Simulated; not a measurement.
# What PBE and PBE0 cost for C8H20NbO4

C8H20NbO4 has 33 atoms, and is taken here with a charge of +1 and with spin multiplicity 1. A run at the PBE0-D4/def2-TZVP level (532 basis functions) finished in 5.5 s, on one NVIDIA H100 GPU and 2 threads of an AMD EPYC 7R13 (Zen 3). Every run below took under ten seconds.

Neighbour distances: Nb–O 1.90 to 1.91 Å, C–O 1.40 Å, C–C 1.52 Å, C–H 1.10 to 1.11 Å. Single points, run with an electronic-structure code. Settings: def2-TZVP (532 functions); no search from other starts; density fitting; core potential. Each one ran with one NVIDIA H100 GPU and 2 threads of an AMD EPYC 7R13 (Zen 3).

| Method | Energy (hartree) | HOMO–LUMO gap (eV) | Wall time | Notes |
| --- | --- | --- | --- | --- |
| PBE-D4 | −674.25351 | 2.17 | 4.9 s | started from an earlier run |
| B97M-V | −674.87877 | 2.50 | 9.5 s | started from an earlier run |
| PBE0-D4 | −674.23953 | 4.29 | 5.5 s |  |

No ratio to PBE-D4 is drawn for B97M-V or PBE0-D4, because of different settings or a start from an earlier run.

The PBE0-D4 run was launched with `dft run in.yaml --threads 2 --pin off --events-out ev --progress --plain --max-ram 32768MiB --backend cuda --devices 0, --max-vram 18GiB`.

Each time is the wall time of a single run on a shared host, where other jobs can slow it. Other jobs may have used the GPU too. The program was a development build of December 2026, and later builds may differ in speed. The results hold for the settings shown, and need not be converged.
